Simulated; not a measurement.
# B4AsP3: results and run times by method

The system is a crystal of composition B4AsP3. A run at the HSE06 level (8 atoms, 6×6×6 k mesh) needed 3.3 min, on 4 threads of an Arm Neoverse V2.

Cell: 8 atoms, space group R3m, edges of 10.787 Å, angles of 17.3°, 12.16 Å³ per atom. Single points with forces, stress and bands on a path, computed with an electronic-structure code. Settings: no spin polarisation. Hardware for each run: 4 threads of an Arm Neoverse V2.
- PBE (plane waves to 420 eV with PAW; 10×10×10 mesh): 8.4 s; gap 1.08 eV, pressure 1.5 GPa, largest force 0.084 eV/Å
- r²SCAN (plane waves to 500 eV with PAW; 10×10×10 mesh; also fields on a grid): 20 s; gap 1.24 eV, pressure 0.0 GPa, largest force 0.002 eV/Å
- HSE06 (plane waves to 420 eV with PAW; 6×6×6 mesh): 3.3 min; gap 1.89 eV, pressure −1.3 GPa, largest force 0.024 eV/Å
- PBE0 (plane waves to 420 eV with PAW; 6×6×6 mesh): 3.3 min; gap 2.58 eV, pressure −1.4 GPa, largest force 0.025 eV/Å

No ratio to PBE is drawn for r²SCAN, HSE06 or PBE0, since the runs differ in settings.

Starting cell: 8 atoms, space group R3m, edges of 10.823 Å, angles of 17.3°, 12.28 Å³ per atom. Relaxation of cell and atoms, run with an electronic-structure code. Settings: plane waves to 500 eV with PAW; an 8×8×8 k mesh; no spin polarisation. r²SCAN took 30 s on 4 threads of an Arm Neoverse V2. Result: relaxed volume 12.16 Å³/atom, gap 1.27 eV.

The HSE06 run was launched with `dft run input.yaml --threads 4 --pin off --max-ram 6451MiB --backend cpu --events-out ev --progress --plain --runs-dir out`.

Times are wall-clock times, each measured once on a shared host, where other jobs can slow it. The program was a development build of December 2026, and later builds may differ in speed. Gaps are read on the k mesh, which can miss the band edges. The results hold for the settings shown, and need not be converged.
